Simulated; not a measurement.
# How long does ωB97M-V take for C2H6BN?

C2H6BN has 10 atoms, and is taken here with a charge of +1 and with spin multiplicity 2. A run at the ωB97M-V/def2-TZVP level (160 basis functions) took 30 s, on 2 threads of an Arm Neoverse V2. Every run below took under a minute.

Neighbour distances include: C–N 1.42 to 1.46 Å, B–N 1.34 Å, B–C 1.56 Å, C–H 1.09 to 1.10 Å. Single point, computed with an electronic-structure code. Settings: def2-TZVP (160 functions); unrestricted. ωB97M-V took 30 s on 2 threads of an Arm Neoverse V2. Result: energy −159.01794 hartree.

Another geometry was used too. Neighbour distances: C–N 1.26 to 1.76 Å, B–N 1.26 Å, C–H 0.98 to 1.17 Å, B–H 1.30 Å. No bond of normal length joins C2H4BN, H and H, which come within 1.40 Å. The geometry need not be a minimum. Single point with forces, run with an electronic-structure code. Settings: 6-31++G** (108 functions); unrestricted. RPBE-D4 took 10 s on 2 threads of an Arm Neoverse V2. Result: energy −158.95307 hartree.

The ωB97M-V/def2-TZVP run was launched with `dft run in.yaml --threads 2 --pin off --events-out ev --progress --plain --max-ram 4352MiB`.

Times are wall-clock times, each measured once on a host shared with other jobs, which makes it rough. The program was a development build of December 2026, and later builds may differ in speed. Unless noted, its times include a search for a lower state from other starts. The results hold for the settings shown, and need not be converged.
